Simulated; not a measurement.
# Timings for MgAlNH3OF: r²SCAN, CCSD(T) and more

MgAlNH3OF has 8 atoms, and is taken here as neutral and with spin multiplicity 1. A run at the CCSD(T)/def2-SVP level (93 basis functions) took 23 s, on 1 thread of an Intel Xeon at 2.5 GHz (Skylake/Cascade Lake). Every run below took under a minute.

Neighbour distances include: Mg–Al 2.71 Å, Al–O 1.68 Å, Mg–F 1.77 Å, Al–N 1.91 Å. Single points, run with an electronic-structure code. Each run used 1 thread of an Intel Xeon at 2.5 GHz (Skylake/Cascade Lake).

| Method | Basis | Energy (hartree) | Correlation energy (hartree) | Wall time | Notes |
| --- | --- | --- | --- | --- | --- |
| MP2 | def2-TZVPP (209 functions) | −673.33660 | −0.99433 | 13 s | 9 frozen orbitals |
| CCSD(T) | def2-SVP (93 functions) | −672.58953 | −0.68999 | 23 s | 9 frozen orbitals |

No ratio is drawn from the two times, since the runs differ in settings.

Another geometry was used too. Neighbour distances include: Mg–Al 2.63 Å, Al–O 1.64 Å, Mg–F 1.70 Å, Al–N 1.90 Å. Single point, run with an electronic-structure code. Settings: def2-SVP (93 functions); no search from other starts. r²SCAN-D4 took 4.8 s on 1 thread of an Intel Xeon at 2.5 GHz (Skylake/Cascade Lake). Result: energy −673.84195 hartree.

The CCSD(T)/def2-SVP run was launched with `dft run input.yaml --threads 1 --pin off --max-ram 2610MiB --events-out events.jsonl --progress --plain --runs-dir runs`.

Each time is the wall time of a single run on a host shared with other jobs, which makes it rough. The times of the program are those of a development build of December 2026. Unless noted, its times include a search for a lower state from other starts. Results belong to these settings; their convergence is not shown here.
